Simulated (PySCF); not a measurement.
# What M06-L and PBE0 cost for RaNH5O2

RaNH5O2 has 9 atoms, and is taken here as neutral and with spin multiplicity 1. A run at the PBE0 level (107 basis functions) needed 5.4 s in PySCF, on 2 threads of an Arm Neoverse V1, building on an earlier run. Every run below took under a minute.

Neighbour distances: Ra–O 2.38 Å, Ra–N 2.98 Å, O–H 0.97 Å, N–H 1.03 Å. Single points with forces, run with PySCF 2.14.0. Settings: Ra CRENBL with ECP78, O def2-SVP, H def2-SVP, N def2-SVP (107 functions); density fitting; started from an earlier run. Each run used 2 threads of an Arm Neoverse V1.

| Method | Energy (hartree) | HOMO–LUMO gap (eV) | Dipole (D) | Wall time |
| --- | --- | --- | --- | --- |
| M06-L | −232.18115 | 3.48 | 5.30 | 9.9 s |
| CAM-B3LYP | −232.11201 | 6.72 | 5.44 | 6.6 s |
| PBE0 | −231.99530 | 4.81 | 5.34 | 5.4 s |
| TPSSh | −232.21781 | 3.76 | 5.24 | 9.0 s |

No ratio to M06-L is drawn for CAM-B3LYP, PBE0 or TPSSh, because of a start from an earlier run.

The PBE0 run was launched with `OMP_NUM_THREADS=2 python run.py`.

Each time is the wall time of a single run on a host shared with other jobs, which makes it rough. Results belong to these settings; their convergence is not shown here.
